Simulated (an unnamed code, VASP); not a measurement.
# What r²SCAN cost for MgLa2Se4

The system is a crystal of composition MgLa2Se4. A relaxation of cell and atoms at the r²SCAN+rVV10 level (7 atoms, 6×6×6 k mesh) took 1.8 min in the unnamed code, on 4 threads of an Arm Neoverse N1.

Starting cell: 7 atoms, space group I4/mmm, edges of 8.395 Å, angles of 146.3°, 146.3° and 48.4°, 25.87 Å³ per atom. Relaxation of cell and atoms, run with the unnamed code. Settings: plane waves to 500 eV with PAW; a 6×6×6 k mesh; no spin polarisation. r²SCAN+rVV10 took 1.8 min on 4 threads of an Arm Neoverse N1. Result: relaxed volume 26.40 Å³/atom, gap 1.78 eV.

The cell is the same as at the start above. Single point with forces and stress, run with VASP 6.6.1. Settings: plane waves to 600 eV with PAW (La, Mg, Se); a 6×6×6 k mesh; no spin polarisation; PBEsol. Result: gap 1.40 eV, pressure 0.1 GPa, largest force 0.007 eV/Å.

The r²SCAN+rVV10 run was launched with `dft run input.yaml --threads 4 --pin off --max-ram 4608MiB --backend cpu --events-out ev --progress --plain --runs-dir out`.

Times are wall-clock times, each measured once on a shared host, where other jobs can slow it. The unnamed code was a development build of December 2026, and later builds may differ in speed. Gaps are read on the k mesh, which can miss the band edges. The results hold for the settings shown, and need not be converged.
